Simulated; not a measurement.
# Timings for C2H9InO: BLYP, CCSD(T) and more

C2H9InO (SMILES [CH3][InH-]([CH3])[OH2+]) has 13 atoms, and is taken here as neutral and with spin multiplicity 1. A run at the CCSD(T)/def2-TZVPP level (269 basis functions) needed 4.8 min, on 4 threads of an Arm Neoverse V2. Every run below took under five minutes.

Neighbour distances include: In–O 2.47 Å, In–C 2.17 Å, In–H 1.73 Å, O–H 0.96 Å. Single points, computed with an electronic-structure code. Settings: core potential. Each one ran with 4 threads of an Arm Neoverse V2.

| Method | Basis | Energy (hartree) | Correlation energy (hartree) | HOMO–LUMO gap (eV) | Dipole (D) | Wall time | Notes |
| --- | --- | --- | --- | --- | --- | --- | --- |
| BLYP-D4 | def2-TZVPP (269 functions) | −346.94067 | – | 4.19 | – | 2.4 s |  |
| revPBE-D4 | def2-TZVPP (269 functions) | −347.06242 | – | 4.39 | – | 2.1 s |  |
| B97M-V | def2-TZVPP (269 functions) | −347.02411 | – | 4.80 | – | 10 s |  |
| r²SCAN-D4 | def2-TZVPP (269 functions) | −347.02493 | – | 5.17 | 3.33 | 4.9 s | also forces |
| BHLYP-D4 | def2-TZVPP (269 functions) | −346.87744 | – | 7.97 | – | 3.2 s |  |
| HSE06-D4 | def2-TZVPP (269 functions) | −346.85198 | – | 5.59 | – | 3.4 s |  |
| PBE0-D4 | def2-TZVPP (269 functions) | −346.86312 | – | 6.34 | – | 3.0 s |  |
| PBE-QIDH | def2-TZVPP (269 functions) | −346.63649 | – | – | – | 6.0 s | 7 frozen orbitals |
| MP2 | def2-QZVPP (523 functions) | −346.26937 | −1.16277 | – | – | 24 s | 7 frozen orbitals |
| RPA@PBE | def2-TZVPP (269 functions) | −346.52295 | −1.47613 | – | – | 7.0 s | 7 frozen orbitals |
| CCSD(T) | def2-TZVPP (269 functions) | −346.09336 | −0.99590 | – | – | 4.8 min | 7 frozen orbitals |

On like hardware and at like settings, PBE-QIDH/def2-TZVPP took about 2.5 times as long as BLYP-D4/def2-TZVPP, RPA@PBE/def2-TZVPP about 2.9 times and CCSD(T)/def2-TZVPP about 120 times. No ratio to BLYP-D4/def2-TZVPP is drawn for r²SCAN-D4/def2-TZVPP or MP2/def2-QZVPP, since the runs differ in settings.

The CCSD(T)/def2-TZVPP run was launched with `dft run in.yaml --threads 4 --pin off --events-out ev --progress --plain --max-ram 10444MiB`.

Times are wall-clock times, each measured once on a host shared with other jobs, which makes it rough. The times of the program are those of a development build of December 2026. Unless noted, its times include a search for a lower state from other starts. The results hold for the settings shown, and need not be converged.
